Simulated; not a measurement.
# KAsO2: results and run times by method

The system is a crystal of composition KAsO2. A run at the r²SCAN level (16 atoms, 4×4×5 k mesh) finished in 4.1 min, on 1 thread of an AMD EPYC 7R43 (Zen 3), building on an earlier run.

Starting cell: 16 atoms, space group Pbcm, edges of 7.189, 7.424 and 5.393 Å, angles of 90°, 17.99 Å³ per atom. Relaxation of cell and atoms, run with an electronic-structure code. Settings: plane waves to 420 eV with PAW; a 4×4×4 k mesh; no spin polarisation. PBE took 2.9 min on 1 thread of an Intel Xeon 6975P-C (Granite Rapids). Result: relaxed volume 19.12 Å³/atom, gap 3.89 eV.

Another cell: 16 atoms, space group Pbcm, edges of 7.217, 7.549 and 5.442 Å, angles of 90°, 18.53 Å³ per atom. Single point with forces, stress, DOS, Bader charges, populations and fields on a grid, run with an electronic-structure code. Settings: plane waves to 500 eV with PAW; a 4×4×5 k mesh; no spin polarisation; started from an earlier run. r²SCAN took 4.1 min on 1 thread of an AMD EPYC 7R43 (Zen 3). Result: gap 4.23 eV, pressure −2.3 GPa, largest force 0.585 eV/Å.

The forces show that the atoms are well away from equilibrium.

The r²SCAN run was launched with `dft run input.yaml --threads 1 --pin off --max-ram 2560MiB --backend cpu --events-out ev --progress --plain --runs-dir out`.

Times are wall-clock times, each measured once on a host shared with other jobs, which makes it rough. The program was a development build of December 2026, and later builds may differ in speed. Gaps are read on the k mesh, which can miss the band edges. The results hold for the settings shown, and need not be converged.
